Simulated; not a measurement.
Timings for Si2H2O2: HF and r²SCAN

Si2H2O2 (SMILES O=[SiH][SiH]=O) has 6 atoms, and is taken here as neutral and with spin multiplicity 1. A run at the r²SCAN-D4/def2-SVP level (74 basis functions) finished in 0.88 s, on 1 thread of an Intel Xeon 6975P-C (Granite Rapids). Every run below took under ten seconds.

Neighbour distances: Si–Si 2.30 Å, Si–O 1.51 Å, Si–H 1.48 Å. Single points, run with an electronic-structure code. Each one ran with 1 thread of an Intel Xeon 6975P-C (Granite Rapids).

Method     Basis                    Energy (hartree)  HOMO–LUMO gap (eV)  Wall time  Notes
r²SCAN-D4  def2-SVP (74 functions)  −730.16985        2.30                0.88 s     no search from other starts
HF         STO-3G (30 functions)    −719.90123        –                   0.14 s

No ratio is drawn from the two times, since the runs differ in settings.

The r²SCAN-D4/def2-SVP run was launched with:
    dft run input.yaml --threads 1 --pin off --max-ram 2610MiB --events-out events.jsonl --progress --plain --runs-dir runs

Times are wall-clock times, each measured once on a shared host, where other jobs can slow it. The times of the program are those of a development build of December 2026. Unless noted, its times include a search for a lower state from other starts. Results belong to these settings; their convergence is not shown here.
